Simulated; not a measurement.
# MoOCl3: results and run times by method

MoOCl3 has 5 atoms, and is taken here as neutral and with spin multiplicity 2. A run at the CCSD(T)/def2-SVP level (99 basis functions) finished in 16 s, on 8 threads of an Arm Neoverse V1.

Neighbour distances: Mo–Cl 2.26 Å, Mo–O 1.63 Å. Single points, run with an electronic-structure code. Settings: def2-SVP (99 functions); unrestricted; core potential. Hardware for each run: 8 threads of an Arm Neoverse V1.

| Method | Energy (hartree) | Correlation energy (hartree) | Wall time | Notes |
| --- | --- | --- | --- | --- |
| PBE | −1523.12513 | – | 1.8 s |  |
| SVWN5 | −1518.65360 | – | 1.3 s |  |
| r²SCAN | −1523.64900 | – | 4.8 s |  |
| HF | −1520.51988 | – | 3.6 s |  |
| B3LYP | −1523.77701 | – | 2.3 s |  |
| PBE0-D4 | −1523.17622 | – | 2.4 s |  |
| ωB97M-V | −1523.53364 | – | 12 s |  |
| B2PLYP | −1523.08263 | – | 3.9 s | 16 frozen orbitals |
| MP2 | −1521.49916 | −0.97927 | 3.3 s | 16 frozen orbitals |
| RPA@PBE | −1521.86616 | −1.42336 | 2.8 s | 16 frozen orbitals |
| CCSD(T) | −1521.52682 | −1.00694 | 16 s | 16 frozen orbitals |

No ratio to PBE is drawn for the higher levels, because of different settings or searches for a lower state. MP2 gives 97 % of the correlation energy of CCSD(T).

The CCSD(T) run was launched with `dft run run.yaml --threads 8 --pin off --max-ram 17400MiB --events-out events.jsonl --progress --plain --runs-dir runs`.

Each time is the wall time of a single run on a shared host, where other jobs can slow it. The times of the program are those of a development build of December 2026. Unless noted, its times include a search for a lower state from other starts. Results belong to these settings; their convergence is not shown here.
